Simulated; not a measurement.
# Ge2H4O at 2 levels of theory: results, times and hardware

Ge2H4O (SMILES [GeH][O][GeH3]) has 7 atoms, and is taken here as neutral and with spin multiplicity 3, which need not be its ground state. A run at the PBE0/def2-TZVPD level (184 basis functions) needed 14 s, on 1 thread of an Intel Xeon at 2.7 GHz. Every run below took under a minute.

Neighbour distances: Ge–O 1.80 to 1.81 Å, Ge–H 1.55 to 1.64 Å. Single point, computed with an electronic-structure code. Settings: def2-TZVPD (184 functions); unrestricted. PBE0 took 14 s on 1 thread of an Intel Xeon at 2.7 GHz. Result: energy −4230.98501 hartree.

Another geometry was used too. Neighbour distances: Ge–O 1.75 Å, Ge–H 1.50 to 1.70 Å. Single point, run with an electronic-structure code. Settings: def2-SVP (98 functions); unrestricted; no search from other starts. r²SCAN-D4 took 4.5 s on 1 thread of an Intel Xeon at 2.7 GHz. Result: energy −4230.92464 hartree.

The PBE0/def2-TZVPD run was launched with `dft run input.yaml --threads 1 --pin off --max-ram 2610MiB --events-out events.jsonl --progress --plain --runs-dir runs`.

Each time is the wall time of a single run on a host shared with other jobs, which makes it rough. The program was a development build of December 2026, and later builds may differ in speed. Unless noted, its times include a search for a lower state from other starts. The results hold for the settings shown, and need not be converged.
